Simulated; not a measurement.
# What HF and r²SCAN cost for C2H3OZn

C2H3OZn (SMILES C=[C][O][ZnH]) has 7 atoms, and is taken here as neutral and with spin multiplicity 2. A run at the r²SCAN-D4/def2-SVP level (88 basis functions) finished in 2.9 s, on 2 threads of an Arm Neoverse V2. Every run below took under ten seconds.

Neighbour distances include: Zn–O 2.13 Å, C–O 1.19 Å, C–C 1.29 Å, Zn–H 1.61 Å. Single points, run with an electronic-structure code. Settings: unrestricted. Each one ran with 2 threads of an Arm Neoverse V2.
- r²SCAN-D4 (def2-SVP, 88 functions; no search from other starts): 2.9 s; energy −1932.05381 hartree
- HF (STO-3G, 36 functions): 1.5 s; energy −1907.72812 hartree

No cost ratio is given, since the runs differ in settings. ⟨S²⟩ of the unrestricted determinant reaches 1.81, against 0.75 for a pure spin state.

The r²SCAN-D4/def2-SVP run was launched with `dft run input.yaml --threads 2 --pin off --max-ram 4350MiB --events-out events.jsonl --progress --plain --runs-dir runs`.

Times are wall-clock times, each measured once on a shared host, where other jobs can slow it. The times of the program are those of a development build of December 2026. Unless noted, its times include a search for a lower state from other starts. Results belong to these settings; their convergence is not shown here.
